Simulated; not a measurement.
What r²SCAN and CCSD(T) cost for C5H5NOSi

C5H5NOSi (SMILES N#CC1=C[SiH](O)C=C1) has 13 atoms, and is taken here as neutral and with spin multiplicity 1. A run at the CCSD(T)/def2-SVP level (141 basis functions) finished in 17 s, on 2 threads of an Intel Xeon 6975P-C (Granite Rapids). Every run below took under a minute.

Neighbour distances include: Si–O 1.66 Å, Si–C 1.88 to 1.89 Å, C–N 1.16 Å, C–C 1.34 to 1.50 Å. Single points, run with an electronic-structure code. Each one ran with 2 threads of an Intel Xeon 6975P-C (Granite Rapids).

Method   Basis                       Energy (hartree)  Correlation energy (hartree)  Wall time  Notes
MP2      def2-TZVPP (329 functions)  −611.95250        −1.30790                      12 s       12 frozen orbitals
CCSD(T)  def2-SVP (141 functions)    −611.31710        −1.15496                      17 s       12 frozen orbitals

No cost ratio is given, since the runs differ in settings.

Another geometry was used too. Neighbour distances include: Si–O 1.62 Å, Si–C 1.90 Å, C–N 1.15 Å, C–C 1.33 to 1.47 Å. Single point, run with an electronic-structure code. Settings: def2-SVP (141 functions); no search from other starts. r²SCAN-D4 took 2.2 s on 2 threads of an Intel Xeon 6975P-C (Granite Rapids). Result: energy −612.45401 hartree, HOMO–LUMO gap 3.09 eV.

The CCSD(T)/def2-SVP run was launched with:
    dft run input.yaml --threads 2 --pin off --max-ram 5220MiB --events-out events.jsonl --progress --plain --runs-dir runs

Each time is the wall time of a single run on a shared host, where other jobs can slow it. The program was a development build of December 2026, and later builds may differ in speed. Unless noted, its times include a search for a lower state from other starts. The results hold for the settings shown, and need not be converged.
